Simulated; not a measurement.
# Zr30B2O64: results and run times by method

The system is a supercell of composition Zr30B2O64 with a charge of −1 per cell. A run at the HSE06 level (96 atoms, 1×1×1 shifted k mesh) took 1.8 min, on one NVIDIA GB300 GPU and 8 threads of an Arm Neoverse V2. Every run below took under five minutes.

Cell: 96 atoms, edges of 10.256, 10.423 and 10.590 Å, angles of 90°, 99.6° and 90°, 11.63 Å³ per atom. Single point with forces, populations and analysis of states, run with an electronic-structure code. Settings: plane waves to 420 eV with PAW; a 1×1×1 shifted k mesh; spin-polarised; symmetry off. HSE06 took 1.8 min on one NVIDIA GB300 GPU and 8 threads of an Arm Neoverse V2. Result: gap 0.52 eV, largest force 0.637 eV/Å, net moment 1.00 μB.

At one k point in this cell, the results of HSE06 may be off. The forces show that the atoms are well away from equilibrium.

Starting cell: 96 atoms, edges of 10.256, 10.423 and 10.590 Å, angles of 90°, 99.6° and 90°, 11.63 Å³ per atom. Its atoms' positions may differ from those above. Relaxation of the atoms, run with an electronic-structure code. Further output: populations. Settings: plane waves to 420 eV with PAW; a 1×1×1 shifted k mesh; spin-polarised; symmetry off. PBEsol took 29 s on one NVIDIA GB300 GPU and 8 threads of an Arm Neoverse V2. Result: gap 0.15 eV, net moment 1.00 μB.

The HSE06 run was launched with `dft run in.yaml --threads 8 --pin off --max-ram 118750MiB --runs-dir r --events-out ev --progress --plain --backend cuda --devices 0,`.

Each time is the wall time of a single run on a shared host, where other jobs can slow it. Other jobs may have used the GPU too. The times of the program are those of a development build of December 2026. With spin, its times can include a search for a lower state. Gaps lie between the cell's highest filled and lowest empty level on the k mesh. The results hold for the settings shown, and need not be converged.
